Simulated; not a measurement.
# The cost of calculations on C3H11AlOS

C3H11AlOS (SMILES C[O][Al-]([CH3])([CH3])[SH2+]) has 17 atoms, and is taken here as neutral and with spin multiplicity 3, which need not be its ground state. A run at the r²SCAN-D4/def2-SVP level (147 basis functions) needed 8.4 s, on 2 threads of an Arm Neoverse V2. Every run below took under five minutes.

Neighbour distances include: Al–S 2.68 Å, Al–O 1.66 Å, Al–C 2.01 Å, C–O 1.39 Å. Single point, run with an electronic-structure code. Settings: def2-SVP (147 functions); unrestricted; no search from other starts. r²SCAN-D4 took 8.4 s on 2 threads of an Arm Neoverse V2. Result: energy −836.11270 hartree.

Another geometry was used too. Neighbour distances include: Al–S 2.63 Å, Al–O 1.72 Å, Al–C 1.95 to 1.97 Å, C–O 1.39 Å. Single point with forces, run with an electronic-structure code. Settings: def2-TZVPP (362 functions); unrestricted. HF took 78 s on 8 threads of an Arm Neoverse V2. Result: energy −834.26677 hartree, dipole 2.45 D.

The r²SCAN-D4/def2-SVP run was launched with `dft run input.yaml --threads 2 --pin off --max-ram 6090MiB --events-out events.jsonl --progress --plain --runs-dir runs`.

Times are wall-clock times, each measured once on a shared host, where other jobs can slow it. The program was a development build of December 2026, and later builds may differ in speed. Unless noted, its times include a search for a lower state from other starts. The results hold for the settings shown, and need not be converged.
